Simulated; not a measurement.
# Timings for CH2MgOSi: PBE, CCSD(T) and more

CH2MgOSi has 6 atoms, and is taken here as neutral and with spin multiplicity 1. A run at the CCSD(T)/def2-TZVPP level (164 basis functions) took 51 s, on 2 threads of an Arm Neoverse V1. Every run below took under a minute.

Neighbour distances include: Mg–Si 2.64 Å, Mg–O 2.05 Å, Mg–C 2.06 Å, C–O 1.25 Å. Single points, run with an electronic-structure code. Settings: def2-TZVPP (164 functions). Each one ran with 2 threads of an Arm Neoverse V1.

| Method | Energy (hartree) | Correlation energy (hartree) | HOMO–LUMO gap (eV) | Wall time | Notes |
| --- | --- | --- | --- | --- | --- |
| PBE-D4 | −603.65498 | – | – | 2.6 s |  |
| r²SCAN-D4 | −603.93109 | – | – | 5.0 s |  |
| B3LYP-D4 | −604.10267 | – | – | 2.7 s |  |
| PBE0-D4 | −603.69533 | – | 2.47 | 2.5 s |  |
| ωB97M-V | −603.98668 | – | – | 9.5 s |  |
| CCSD(T) | −603.13340 | −0.73877 | – | 51 s | 8 frozen orbitals |

At the same numerical settings on the same kind of machine, r²SCAN-D4 took about 2.0 times as long as PBE-D4, ωB97M-V about 3.7 times and CCSD(T) about 20 times.

The CCSD(T) run was launched with `dft run in.yaml --threads 2 --pin off --events-out ev --progress --plain --max-ram 4352MiB`.

Each time is the wall time of a single run on a host shared with other jobs, which makes it rough. The times of the program are those of a development build of December 2026. Unless noted, its times include a search for a lower state from other starts. The results hold for the settings shown, and need not be converged.
